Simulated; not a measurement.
Timings for C2H8AlNSi: PBE, CCSD(T) and more

C2H8AlNSi has 13 atoms, and is taken here as neutral and with spin multiplicity 1. A run at the CCSD(T)/def2-TZVPP level (289 basis functions) took 3.7 min, on 4 threads of an Arm Neoverse V1. Every run below took under five minutes.

Neighbour distances include: Al–Si 2.32 Å, Si–C 1.93 Å, Al–C 1.97 to 2.46 Å, C–N 1.44 Å. Single points, run with an electronic-structure code. Each run used 4 threads of an Arm Neoverse V1.

Method     Basis                       Energy (hartree)  Correlation energy (hartree)  HOMO–LUMO gap (eV)  Dipole (D)  Wall time  Notes
PBE-D4     def2-TZVPP (289 functions)  −667.23965        –                             2.57                0.69        4.1 s      also forces
r²SCAN-D4  def2-TZVPP (289 functions)  −667.56015        –                             2.96                0.63        7.0 s      also forces
B3LYP-D4   def2-TZVPP (289 functions)  −667.75624        –                             4.02                0.38        7.0 s      also forces
PBE0-D4    def2-TZVPP (289 functions)  −667.30378        –                             4.38                –           4.4 s
ωB97X-V    def2-TZVPP (289 functions)  −667.56321        –                             8.44                –           12 s
B2PLYP     def2-TZVPP (289 functions)  −667.32672        –                             –                   –           8.0 s      13 frozen orbitals
MP2        def2-QZVPP (551 functions)  −666.50693        −0.81866                      –                   –           35 s       13 frozen orbitals
CCSD(T)    def2-TZVPP (289 functions)  −666.52018        −0.85403                      –                   –           3.7 min    13 frozen orbitals

With matching settings and hardware, r²SCAN-D4/def2-TZVPP took about 1.7 times as long as PBE-D4/def2-TZVPP, and B3LYP-D4/def2-TZVPP about 1.7 times. No ratio to PBE-D4/def2-TZVPP is drawn for the other higher levels, since the runs differ in settings.

The CCSD(T)/def2-TZVPP run was launched with:
    dft run in.yaml --threads 4 --pin off --events-out ev --progress --plain --max-ram 10444MiB

Each time is the wall time of a single run on a shared host, where other jobs can slow it. The program was a development build of December 2026, and later builds may differ in speed. Unless noted, its times include a search for a lower state from other starts. Results belong to these settings; their convergence is not shown here.
